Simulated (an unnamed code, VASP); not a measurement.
# How long does HSE06 take for Cs7Pb9Br24?

The system is a supercell of composition Cs7Pb9Br24 with a charge of +1 per cell. A run at the HSE06 level (40 atoms, 1×1×1 shifted k mesh) needed 4.4 min in the unnamed code, on 7 threads of an Arm Neoverse V2.

Cell: 40 atoms, edges of 11.763 Å, angles of 90°, 40.69 Å³ per atom. Single point with forces, populations and analysis of states, run with the unnamed code. Settings: plane waves to 420 eV with PAW; a 1×1×1 shifted k mesh; no spin polarisation; symmetry off. HSE06 took 4.4 min on 7 threads of an Arm Neoverse V2. Result: gap 3.77 eV, largest force 0.120 eV/Å.

The cell is the same as above. Single point with forces and stress, run with VASP 6.6.1. Settings: plane waves to 400 eV with PAW (Br, Cs_sv, Pb_d); a 1×1×1 shifted k mesh; no spin polarisation; symmetry off. PBEsol result: largest force 0.033 eV/Å.

The HSE06 run was launched with `dft run in.yaml --threads 7 --pin off --max-ram 13300MiB --runs-dir r --events-out ev --progress --plain`.

Times are wall-clock times, each measured once on a host shared with other jobs, which makes it rough. The times of the unnamed code are those of a development build of December 2026. Gaps lie between the cell's highest filled and lowest empty level on the k mesh. Results belong to these settings; their convergence is not shown here.
